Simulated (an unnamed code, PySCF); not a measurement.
# Timings for C3H10GeO: r²SCAN, CCSD(T) and more

C3H10GeO (SMILES OCC[CH2][GeH3]) has 15 atoms, and is taken here as neutral and with spin multiplicity 1. A run at the CCSD(T)/def2-SVP level (138 basis functions) took 34 s in the unnamed code, on 2 threads of an Intel Xeon Platinum 8259CL (Cascade Lake).

Neighbour distances include: Ge–C 1.98 Å, C–O 1.41 Å, C–C 1.53 Å, Ge–H 1.55 Å. Single points, run with the unnamed code. Hardware for each run: 2 threads of an Intel Xeon Platinum 8259CL (Cascade Lake).
- MP2 (def2-TZVPP, 312 functions; 13 frozen orbitals): 14 s; energy −2270.74891 hartree, correlation energy −1.03688 hartree
- CCSD(T) (def2-SVP, 138 functions; 13 frozen orbitals): 34 s; energy −2270.16559 hartree, correlation energy −0.93975 hartree

No cost ratio is given, since the runs differ in settings.

Another geometry was used too. Neighbour distances include: Ge–C 1.98 Å, C–O 1.41 Å, C–C 1.52 Å, Ge–H 1.49 to 1.51 Å. Single point, computed with PySCF 2.14.0 (with in-house routines). Settings: def2-TZVP (232 functions); density fitting; continuum solvent, water. PBE0 result: energy −2272.13234 hartree, HOMO–LUMO gap 8.77 eV, dipole 3.48 D.

Another geometry was used too. Neighbour distances include: Ge–C 1.98 Å, C–O 1.41 Å, C–C 1.53 Å, Ge–H 1.49 to 1.50 Å. Single point, computed with the unnamed code. Settings: def2-SVP (138 functions); no search from other starts. r²SCAN-D4 took 2.9 s on 2 threads of an Intel Xeon Platinum 8259CL (Cascade Lake). Result: energy −2272.01391 hartree, HOMO–LUMO gap 7.37 eV.

The CCSD(T)/def2-SVP run was launched with `dft run input.yaml --threads 2 --pin off --max-ram 5220MiB --events-out events.jsonl --progress --plain --runs-dir runs`.

Each time is the wall time of a single run on a host shared with other jobs, which makes it rough. The unnamed code was a development build of December 2026, and later builds may differ in speed. Unless noted, its times include a search for a lower state from other starts. Results belong to these settings; their convergence is not shown here.
